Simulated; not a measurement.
# Timings for CH10Si3: PBE, PBE0 and more

CH10Si3 has 14 atoms, and is taken here with a charge of +1 and with spin multiplicity 2. A run at the PBE0-D4/def2-TZVP level (202 basis functions) took 16 s, on 4 threads of an Intel Xeon at 2.8 GHz. Every run below took under a minute.

Neighbour distances: Si–C 1.90 Å, Si–H 1.51 Å, C–H 1.11 Å. Single points, run with an electronic-structure code. Settings: def2-TZVP (202 functions); unrestricted; no search from other starts. Each run used 4 threads of an Intel Xeon at 2.8 GHz.

| Method | Energy (hartree) | Wall time | Notes |
| --- | --- | --- | --- |
| PBE-D4 | −911.74153 | 5.5 s | started from an earlier run |
| B97M-V | −912.02418 | 16 s | started from an earlier run |
| PBE0-D4 | −911.83178 | 16 s |  |

No ratio to PBE-D4 is drawn for B97M-V or PBE0-D4, because of different settings or a start from an earlier run.

The PBE0-D4 run was launched with `dft run in.yaml --threads 4 --pin off --events-out ev --progress --plain --max-ram 4787MiB`.

Times are wall-clock times, each measured once on a shared host, where other jobs can slow it. The program was a development build of December 2026, and later builds may differ in speed. Results belong to these settings; their convergence is not shown here.
